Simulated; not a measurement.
# How long does CCSD(T) take for B2Cl6?

B2Cl6 (SMILES Cl[B-]1(Cl)[Cl+][B-](Cl)(Cl)[Cl+]1) has 8 atoms, and is taken here as neutral and with spin multiplicity 1. A run at the CCSD(T)/def2-SVP level (136 basis functions) finished in 15 s, on 4 threads of an Arm Neoverse V2. Every run below took under a minute.

Neighbour distances: B–Cl 1.76 to 1.97 Å. Single points, computed with an electronic-structure code. Each run used 4 threads of an Arm Neoverse V2.

| Method | Basis | Energy (hartree) | Correlation energy (hartree) | HOMO–LUMO gap (eV) | Dipole (D) | Wall time | Notes |
| --- | --- | --- | --- | --- | --- | --- | --- |
| BLYP-D4 | def2-TZVPP (314 functions) | −2811.19798 | – | 5.04 | – | 4.2 s |  |
| revPBE-D4 | def2-TZVPP (314 functions) | −2810.73506 | – | 5.11 | – | 4.3 s |  |
| B97M-V | def2-TZVPP (314 functions) | −2810.52797 | – | 5.82 | – | 17 s |  |
| r²SCAN-D4 | def2-TZVPP (314 functions) | −2811.01423 | – | 5.60 | 0.01 | 11 s | also forces |
| BHLYP-D4 | def2-TZVPP (314 functions) | −2811.20183 | – | 9.80 | – | 10 s |  |
| HSE06-D4 | def2-TZVPP (314 functions) | −2810.21119 | – | 6.64 | – | 10 s |  |
| PBE0-D4 | def2-TZVPP (314 functions) | −2810.26100 | – | 7.43 | – | 9.5 s |  |
| PBE-QIDH | def2-TZVPP (314 functions) | −2809.74333 | – | – | – | 13 s | 32 frozen orbitals |
| MP2 | def2-TZVPP (314 functions) | −2808.00679 | −1.36097 | – | – | 9.0 s | 32 frozen orbitals |
| RPA@PBE | def2-TZVPP (314 functions) | −2808.73874 | −2.18782 | – | – | 11 s | 32 frozen orbitals |
| CCSD(T) | def2-SVP (136 functions) | −2806.74882 | −1.08692 | – | – | 15 s | 32 frozen orbitals |

With matching settings and hardware, PBE-QIDH/def2-TZVPP took about 3.0 times as long as BLYP-D4/def2-TZVPP, MP2/def2-TZVPP about 2.1 times and RPA@PBE/def2-TZVPP about 2.5 times. No ratio to BLYP-D4/def2-TZVPP is drawn for r²SCAN-D4/def2-TZVPP or CCSD(T)/def2-SVP, since the runs differ in settings.

The CCSD(T)/def2-SVP run was launched with `dft run in.yaml --threads 4 --pin off --events-out ev --progress --plain --max-ram 11315MiB`.

Each time is the wall time of a single run on a shared host, where other jobs can slow it. The times of the program are those of a development build of December 2026. Unless noted, its times include a search for a lower state from other starts. Results belong to these settings; their convergence is not shown here.
